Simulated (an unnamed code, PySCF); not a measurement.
# The cost of calculations on C3H6Ge

C3H6Ge (SMILES [GeH3][CH]1C=C1) has 10 atoms, and is taken here as neutral and with spin multiplicity 1. An NMR calculation at the B3LYP/pcSseg-2 level (255 basis functions) finished in 32 s in PySCF, on 1 thread of an Arm Neoverse V1.

Neighbour distances: Ge–C 1.96 Å, C–C 1.29 to 1.51 Å, Ge–H 1.54 Å, C–H 1.09 to 1.10 Å. NMR calculations, computed with PySCF 2.14.0 (with in-house routines). Settings: pcSseg-2 (255 functions); density fitting.
- BP86: 40 s on 1 thread of an Arm Neoverse V1; mean C shielding 93.9 ppm, mean H shielding 26.62 ppm, HOMO–LUMO gap 4.40 eV
- PBE: 42 s on 1 thread of an Arm Neoverse V1; mean C shielding 94.2 ppm, mean H shielding 26.58 ppm, HOMO–LUMO gap 4.37 eV
- B3LYP: 32 s on 1 thread of an Arm Neoverse V1; mean C shielding 94.1 ppm, mean H shielding 26.81 ppm, HOMO–LUMO gap 6.03 eV
- PBE0: 22 s on 1 thread of an Arm Neoverse V2; mean C shielding 99.3 ppm, mean H shielding 26.66 ppm, HOMO–LUMO gap 6.46 eV

At the same numerical settings on the same kind of machine, B3LYP took about 0.75 times as long as PBE. A ratio under one can come from fewer iterations or a quieter host. No ratio to PBE is drawn for PBE0, since the runs differ in hardware.

Another geometry was used too. Neighbour distances: Ge–C 1.96 Å, C–C 1.29 to 1.51 Å, Ge–H 1.50 Å, C–H 1.06 to 1.09 Å. Single point, computed with the unnamed code. Settings: def2-SVP (104 functions); no search from other starts. r²SCAN-D4 result: energy −2194.38597 hartree.

The r²SCAN-D4/def2-SVP run was launched with `dft run input.yaml --threads 2 --pin off --max-ram 4350MiB --events-out events.jsonl --progress --plain --runs-dir runs`.

Times are wall-clock times, each measured once on a host shared with other jobs, which makes it rough. The results hold for the settings shown, and need not be converged.
